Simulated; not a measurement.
# C8H14HfO3: results and run times by method

C8H14HfO3 (SMILES C[O][Hf]1234([O]C)([O]C)[CH]5[CH]1[CH]2[CH]3[CH]54) has 26 atoms, and is taken here as neutral and with spin multiplicity 1. A run at the CCSD(T)/def2-TZVPP level (593 basis functions) took 85 s, on one NVIDIA H100 GPU and 11 threads of an AMD EPYC 7R13 (Zen 3). Every run below took under five minutes.

Neighbour distances include: Hf–O 1.93 to 1.94 Å, Hf–C 2.53 to 2.54 Å, C–O 1.38 Å, C–C 1.41 Å. Single points, computed with an electronic-structure code. Settings: core potential. Hardware for each run: one NVIDIA H100 GPU and 11 threads of an AMD EPYC 7R13 (Zen 3).

| Method | Basis | Energy (hartree) | Correlation energy (hartree) | HOMO–LUMO gap (eV) | Dipole (D) | Wall time | Notes |
| --- | --- | --- | --- | --- | --- | --- | --- |
| LDA | def2-TZVPP (593 functions) | −582.75050 | – | 5.12 | – | 5.0 s |  |
| revPBE-D4 | def2-TZVPP (593 functions) | −587.32044 | – | 5.23 | – | 3.6 s |  |
| B97M-V | def2-TZVPP (593 functions) | −587.34147 | – | 5.72 | – | 7.0 s |  |
| r²SCAN-D4 | def2-TZVPP (593 functions) | −587.11734 | – | 5.65 | 0.93 | 5.0 s | also forces |
| HSE06-D4 | def2-TZVPP (593 functions) | −586.73438 | – | 6.55 | – | 8.0 s |  |
| PBE0-D4 | def2-TZVPP (593 functions) | −586.76578 | – | 7.32 | – | 5.5 s |  |
| r²SCAN0-D4 | def2-TZVPP (593 functions) | −587.00822 | – | 7.60 | – | 6.5 s |  |
| B2PLYP | def2-TZVPP (593 functions) | −586.85005 | – | – | – | 6.5 s | 11 frozen orbitals |
| MP2 | def2-QZVPP (1128 functions) | −586.16637 | −2.57261 | – | – | 11 s | 11 frozen orbitals |
| RPA@PBE | def2-TZVPP (593 functions) | −587.16330 | −3.73661 | – | – | 9.0 s | 11 frozen orbitals |
| CCSD(T) | def2-TZVPP (593 functions) | −586.10539 | −2.53641 | – | – | 85 s | 11 frozen orbitals |

No ratio to LDA/def2-TZVPP is drawn for the higher levels, because of different settings or a GPU on a shared host.

The CCSD(T)/def2-TZVPP run was launched with `dft run in.yaml --threads 11 --pin off --events-out ev --progress --plain --max-ram 174080MiB --backend cuda --devices 0, --max-vram 75GiB`.

Each time is the wall time of a single run on a host shared with other jobs, which makes it rough. The program was a development build of December 2026, and later builds may differ in speed. Unless noted, its times include a search for a lower state from other starts. The results hold for the settings shown, and need not be converged.
